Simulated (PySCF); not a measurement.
What BLYP and PBE0 cost for C4H5

C4H5 (SMILES [C]1=CCC1) has 9 atoms, and is taken here as neutral and with spin multiplicity 2. A run at the PBE0-D3(BJ)/def2-TZVP level (154 basis functions) finished in 7.4 s in PySCF, on 1 thread of an Arm Neoverse V1.

Neighbour distances: C–C 1.33 to 1.56 Å, C–H 1.09 to 1.10 Å. Single points, run with PySCF 2.14.0 (with in-house routines). Settings: def2-TZVP (154 functions); unrestricted; density fitting. Each one ran with 1 thread of an Arm Neoverse V1.

Method         Energy (hartree)  Dipole (D)  Wall time
BLYP-D3(BJ)    −155.27885        1.52        11 s
OPBE           −155.28531        1.44        12 s
r²SCAN-D3(BJ)  −155.24821        1.45        23 s
B97-2          −155.28661        1.46        8.0 s
PBE0-D3(BJ)    −155.15619        1.43        7.4 s
ωB97X-D3(BJ)   −155.41965        1.45        10 s

On like hardware and at like settings, PBE0-D3(BJ) took about 0.70 times as long as BLYP-D3(BJ). A ratio under one can come from fewer iterations or a quieter host. No ratio to BLYP-D3(BJ) is drawn for r²SCAN-D3(BJ), since the runs differ in settings.

Each time is the wall time of a single run on a host shared with other jobs, which makes it rough. The results hold for the settings shown, and need not be converged.
